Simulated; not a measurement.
# What PBEsol and r²SCAN cost for InGeCl3

The system is a crystal of composition InGeCl3. A relaxation of cell and atoms at the r²SCAN+rVV10 level (5 atoms, 4×4×4 k mesh) needed 34 s, on 2 threads of an AMD EPYC 9R45 (Zen 5). Every run below took under a minute.

Starting cell: 5 atoms, space group R3m, edges of 5.354 Å, angles of 84.3°, 30.27 Å³ per atom. Relaxation of cell and atoms, computed with an electronic-structure code. Settings: plane waves to 500 eV with PAW; a 4×4×4 k mesh; no spin polarisation. r²SCAN+rVV10 took 34 s on 2 threads of an AMD EPYC 9R45 (Zen 5). Result: relaxed volume 30.84 Å³/atom, gap 1.78 eV.

Starting cell: 5 atoms, space group R3m, edges of 5.556 Å, angles of 89.8°, 34.31 Å³ per atom. Relaxation of cell and atoms, computed with an electronic-structure code. Settings: plane waves to 420 eV with PAW; a 4×4×4 k mesh; no spin polarisation. PBEsol took 13 s on 2 threads of an AMD EPYC 9R45 (Zen 5). Result: relaxed volume 30.27 Å³/atom, gap 1.27 eV.

The r²SCAN+rVV10 run was launched with `dft run input.yaml --threads 2 --pin off --max-ram 2211MiB --backend cpu --events-out ev --progress --plain --runs-dir out`.

Each time is the wall time of a single run on a host shared with other jobs, which makes it rough. The times of the program are those of a development build of December 2026. Gaps are read on the k mesh, which can miss the band edges. The results hold for the settings shown, and need not be converged.
